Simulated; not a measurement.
# Timings for C5H4N2O2: r²SCAN, CCSD(T) and more

C5H4N2O2 (SMILES COc1coc(C#N)n1) has 13 atoms, and is taken here as neutral and with spin multiplicity 1. A run at the CCSD(T)/def2-SVP level (146 basis functions) needed 3.5 min, on 2 threads of an AMD EPYC (Zen 3). Every run below took under five minutes.

Neighbour distances: C–O 1.32 to 1.41 Å, C–N 1.16 to 1.36 Å, C–C 1.37 to 1.42 Å, C–H 1.08 to 1.10 Å. Single points, computed with an electronic-structure code. Hardware for each run: 2 threads of an AMD EPYC (Zen 3).
- MP2 (def2-TZVPP, 335 functions; 9 frozen orbitals): 62 s; energy −452.03635 hartree, correlation energy −1.62906 hartree
- CCSD(T) (def2-SVP, 146 functions; 9 frozen orbitals): 3.5 min; energy −451.28981 hartree, correlation energy −1.40577 hartree

No cost ratio is given, since the runs differ in settings.

Another geometry was used too. Neighbour distances: C–O 1.33 to 1.42 Å, C–N 1.15 to 1.36 Å, C–C 1.38 to 1.41 Å, C–H 1.07 to 1.09 Å. Single point, run with an electronic-structure code. Settings: def2-SVP (146 functions); no search from other starts. r²SCAN-D4 took 10 s on 2 threads of an AMD EPYC (Zen 3). Result: energy −452.25136 hartree, HOMO–LUMO gap 3.54 eV.

The CCSD(T)/def2-SVP run was launched with `dft run input.yaml --threads 2 --pin off --max-ram 5220MiB --events-out events.jsonl --progress --plain --runs-dir runs`.

Each time is the wall time of a single run on a host shared with other jobs, which makes it rough. The program was a development build of December 2026, and later builds may differ in speed. Unless noted, its times include a search for a lower state from other starts. Results belong to these settings; their convergence is not shown here.
